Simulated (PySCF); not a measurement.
# C3H3O2Pm: results and run times by method

C3H3O2Pm has 9 atoms, and is taken here with a charge of +2 and with spin multiplicity 1. A run at the TPSSh level (118 basis functions) finished in 12 s in PySCF, on 2 threads of an Intel Xeon Platinum 8488C (Sapphire Rapids), building on an earlier run. Every run below took under a minute.

Neighbour distances include: Pm–O 2.11 Å, Pm–C 3.19 Å, C–O 1.30 Å, C–C 1.39 Å. Single points with forces, run with PySCF 2.14.0. Settings: Pm lcecp-1-SVP with ECP50, O def2-SVP, C def2-SVP, H def2-SVP (118 functions); density fitting; 4 f electrons in the core, outside the multiplicity; started from an earlier run. Hardware for each run: 2 threads of an Intel Xeon Platinum 8488C (Sapphire Rapids).

| Method | Energy (hartree) | HOMO–LUMO gap (eV) | Wall time |
| --- | --- | --- | --- |
| BP86 | −299.99251 | 2.70 | 9.5 s |
| TPSSh | −299.94762 | 3.51 | 12 s |

No cost ratio is given, because of a start from an earlier run.

The TPSSh run was launched with `OMP_NUM_THREADS=2 python run.py`.

Each time is the wall time of a single run on a host shared with other jobs, which makes it rough. The results hold for the settings shown, and need not be converged.
